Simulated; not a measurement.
# How long does CCSD take for C4H9O?

C4H9O has 14 atoms, and is taken here as neutral and with spin multiplicity 2. A run at the CCSD/3-21G level (63 basis functions) needed 5.4 s, on 1 thread of an Arm Neoverse V2. Every run below took under ten seconds.

Neighbour distances: C–O 1.40 to 1.41 Å, C–C 1.49 Å, C–H 1.10 to 1.12 Å. Single points, run with an electronic-structure code. Settings: def2-SVP (115 functions); unrestricted. Hardware for each run: 8 threads of an Intel Xeon Platinum 8259CL (Cascade Lake).

| Method | Energy (hartree) | Correlation energy (hartree) | Wall time | Notes |
| --- | --- | --- | --- | --- |
| PBE | −232.50949 | – | 0.93 s |  |
| SVWN5 | −230.77625 | – | 0.56 s |  |
| r²SCAN | −232.67631 | – | 1.5 s |  |
| HF | −231.34071 | – | 0.60 s |  |
| B3LYP | −232.82018 | – | 1.2 s |  |
| PBE0-D4 | −232.55005 | – | 1.2 s |  |
| ωB97M-V | −232.68651 | – | 3.3 s |  |
| B2PLYP | −232.55372 | – | 1.5 s | 5 frozen orbitals |
| MP2 | −232.06878 | −0.72805 | 0.70 s | 5 frozen orbitals |
| RPA@PBE | −232.51338 | −1.21414 | 1.3 s | 5 frozen orbitals |

No ratio to PBE is drawn for the higher levels, because of searches for a lower state.

Another geometry was used too. Neighbour distances: C–O 1.40 to 1.41 Å, C–C 1.51 to 1.52 Å, C–H 1.09 to 1.10 Å. Single point, computed with an electronic-structure code. Settings: 3-21G (63 functions); unrestricted. CCSD (5 frozen orbitals) took 5.4 s on 1 thread of an Arm Neoverse V2. Result: energy −230.72904 hartree, correlation energy −0.51235 hartree.

The CCSD/3-21G run was launched with `dft run molecule.yaml --threads 1 --pin off --max-ram 2610MiB --events-out events.jsonl --progress --plain --runs-dir runs`.

Times are wall-clock times, each measured once on a shared host, where other jobs can slow it. The program was a development build of December 2026, and later builds may differ in speed. Unless noted, its times include a search for a lower state from other starts. The results hold for the settings shown, and need not be converged.
